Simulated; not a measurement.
What PBE and CCSDT(Q) cost for GeN2H

GeN2H has 4 atoms, and is taken here as neutral and with spin multiplicity 2. A run at the CCSDT(Q)/cc-pVDZ level (60 basis functions) took 1.8 min, on 1 thread of an Arm Neoverse V2. Every run below took under five minutes.

Neighbour distances: Ge–N 1.69 to 1.71 Å, N–H 1.02 Å. Single points, run with an electronic-structure code. Settings: cc-pVDZ (60 functions). Each run used 1 thread of an Arm Neoverse V2.

Method    Energy (hartree)  Correlation energy (hartree)  Dipole (D)  Wall time  Notes
PBE       −2186.49281       –                             –           3.5 s      unrestricted
r²SCAN    −2186.85600       –                             2.39        11 s       unrestricted; also forces
HF        −2184.65866       –                             –           5.5 s      unrestricted
B3LYP     −2186.96193       –                             –           3.1 s      unrestricted
PBE0      −2186.52776       –                             2.36        4.8 s      unrestricted; also forces
r²SCAN0   −2186.80657       –                             –           9.0 s      unrestricted
B2PLYP    −2186.40186       –                             –           6.5 s      16 frozen orbitals; unrestricted
RPA@PBE   −2185.24404       −0.65931                      –           5.0 s      16 frozen orbitals; unrestricted
CCSD(T)   −2185.08851       −0.44658                      –           27 s       16 frozen orbitals; restricted open-shell; also forces
CCSDT(Q)  −2185.09393       −0.45198                      –           1.8 min    16 frozen orbitals; restricted open-shell

No ratio to PBE is drawn for the higher levels, because of different settings or searches for a lower state. ⟨S²⟩ of the unrestricted determinant reaches 1.66, against 0.75 for a pure spin state. CCSDT(Q) lies 5.42 millihartree below CCSD(T). The T1 diagnostic reaches 0.063, so coupled cluster is less dependable here than usual.

The CCSDT(Q) run was launched with:
    dft run in.yaml --threads 1 --pin off --events-out ev --progress --plain --max-ram 2393MiB

Times are wall-clock times, each measured once on a shared host, where other jobs can slow it. The program was a development build of December 2026, and later builds may differ in speed. Unless noted, its times include a search for a lower state from other starts. The results hold for the settings shown, and need not be converged.
